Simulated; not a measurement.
# Timings for Co3ZnC: PBE and r²SCAN

The system is a crystal of composition Co3ZnC. A run at the r²SCAN level (5 atoms, 10×10×10 k mesh) took 12 s, on 1 thread of an Intel Xeon Platinum 8488C (Sapphire Rapids). Every run below took under a minute.

Cell: 5 atoms, space group Pm-3m, edges of 3.727 Å, angles of 90°, 10.35 Å³ per atom. Single points with forces and stress, computed with an electronic-structure code. Settings: a 10×10×10 k mesh; no spin polarisation.

| Method | Basis | Gap (eV) | Pressure (GPa) | Wall time | Hardware |
| --- | --- | --- | --- | --- | --- |
| PBE | PAW, 420 eV | none | 0.3 | 5.7 s | 1 thread, Intel Xeon at 2.8 GHz (Skylake/Cascade Lake) |
| r²SCAN | PAW, 500 eV | none | −6.6 | 12 s | 1 thread, Intel Xeon Platinum 8488C (Sapphire Rapids) |

No ratio is drawn from the two times, since the runs differ in hardware and settings.

The r²SCAN run was launched with `dft run input.yaml --threads 1 --pin off --max-ram 2560MiB --backend cpu --events-out ev --progress --plain --runs-dir out`.

Times are wall-clock times, each measured once on a host shared with other jobs, which makes it rough. The times of the program are those of a development build of December 2026. Results belong to these settings; their convergence is not shown here.
